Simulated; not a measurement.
# What r²SCAN and CCSD(T) cost for C5H10F

C5H10F (SMILES CC[C+](F)CC) has 16 atoms, and is taken here with a charge of +1 and with spin multiplicity 1. A run at the CCSD(T)/def2-SVP level (134 basis functions) needed 34 s, on 2 threads of an Intel Xeon at 2.7 GHz. Every run below took under a minute.

Neighbour distances: C–F 1.29 Å, C–C 1.46 to 1.53 Å, C–H 1.11 to 1.13 Å. Single points, computed with an electronic-structure code. Hardware for each run: 2 threads of an Intel Xeon at 2.7 GHz.
- PBE0 (def2-SVPD, 203 functions; also forces): 7.8 s; energy −295.55601 hartree, HOMO–LUMO gap 6.45 eV
- MP2 (def2-TZVPP, 326 functions; 6 frozen orbitals): 12 s; energy −295.51927 hartree, correlation energy −1.07929 hartree
- CCSD(T) (def2-SVP, 134 functions; 6 frozen orbitals): 34 s; energy −295.06597 hartree, correlation energy −0.96623 hartree

No ratio to PBE0/def2-SVPD is drawn for MP2/def2-TZVPP or CCSD(T)/def2-SVP, since the runs differ in settings.

Another geometry was used too. Neighbour distances: C–F 1.29 Å, C–C 1.44 to 1.56 Å, C–H 1.09 to 1.10 Å. Single point, run with an electronic-structure code. Settings: def2-SVP (134 functions); no search from other starts. r²SCAN-D4 took 2.2 s on 2 threads of an Intel Xeon at 2.7 GHz. Result: energy −295.70634 hartree.

The CCSD(T)/def2-SVP run was launched with `dft run input.yaml --threads 2 --pin off --max-ram 4350MiB --events-out events.jsonl --progress --plain --runs-dir runs`.

Each time is the wall time of a single run on a shared host, where other jobs can slow it. The program was a development build of December 2026, and later builds may differ in speed. Unless noted, its times include a search for a lower state from other starts. The results hold for the settings shown, and need not be converged.
